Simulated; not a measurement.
# How long does HSE06 take for YTlS2?

The system is a crystal of composition YTlS2. A run at the HSE06 level (4 atoms, 4×4×4 k mesh) needed 39 s, on 2 threads of an Arm Neoverse V1. Every run below took under a minute.

Cell: 4 atoms, space group P4/mmm, edges of 4.100, 4.100 and 5.754 Å, angles of 90°, 24.19 Å³ per atom. Single points with forces and stress, run with an electronic-structure code. Settings: no spin polarisation. Each one ran with 2 threads of an Arm Neoverse V1.

| Method | Basis | k mesh | Gap (eV) | Pressure (GPa) | Wall time | Notes |
| --- | --- | --- | --- | --- | --- | --- |
| PBE | PAW, 420 eV | 6×6×4 | none | 0.6 | 4.2 s | also bands on a path |
| r²SCAN | PAW, 500 eV | 6×6×4 | none | 0.0 | 6.8 s | also bands on a path |
| HSE06 | PAW, 420 eV | 4×4×4 | none | −0.1 | 39 s |  |

No ratio to PBE is drawn for r²SCAN or HSE06, since the runs differ in settings.

Starting cell: 4 atoms, space group P4/mmm, edges of 4.113, 4.113 and 5.774 Å, angles of 90°, 24.42 Å³ per atom. Relaxation of cell and atoms, computed with an electronic-structure code. Settings: plane waves to 500 eV with PAW; a 6×6×4 k mesh; no spin polarisation. r²SCAN took 18 s on 2 threads of an Arm Neoverse V1. Result: relaxed volume 24.19 Å³/atom, no gap.

The HSE06 run was launched with `dft run input.yaml --threads 2 --pin off --max-ram 2211MiB --backend cpu --events-out ev --progress --plain --runs-dir out`.

Each time is the wall time of a single run on a shared host, where other jobs can slow it. The program was a development build of December 2026, and later builds may differ in speed. Results belong to these settings; their convergence is not shown here.
